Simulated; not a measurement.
# Timings for CH4FNO: HF and r²SCAN

CH4FNO has 8 atoms, and is taken here with a charge of +1 and with spin multiplicity 2. A run at the r²SCAN-D4/def2-SVP level (76 basis functions) needed 3.3 s, on 1 thread of an Arm Neoverse V2. Every run below took under ten seconds.

Neighbour distances: C–F 1.30 Å, C–O 1.19 Å, N–H 1.01 Å, C–H 1.11 Å. No bond of normal length joins CHFO and NH3, which come within 2.13 Å. Single points, computed with an electronic-structure code. Settings: unrestricted. Each one ran with 1 thread of an Arm Neoverse V2.

| Method | Basis | Energy (hartree) | Wall time | Notes |
| --- | --- | --- | --- | --- |
| r²SCAN-D4 | def2-SVP (76 functions) | −269.65414 | 3.3 s | no search from other starts |
| HF | STO-3G (24 functions) | −265.04815 | 0.24 s |  |

No cost ratio is given, since the runs differ in settings.

The r²SCAN-D4/def2-SVP run was launched with `dft run input.yaml --threads 1 --pin off --max-ram 2610MiB --events-out events.jsonl --progress --plain --runs-dir runs`.

Each time is the wall time of a single run on a shared host, where other jobs can slow it. The program was a development build of December 2026, and later builds may differ in speed. Unless noted, its times include a search for a lower state from other starts. Results belong to these settings; their convergence is not shown here.
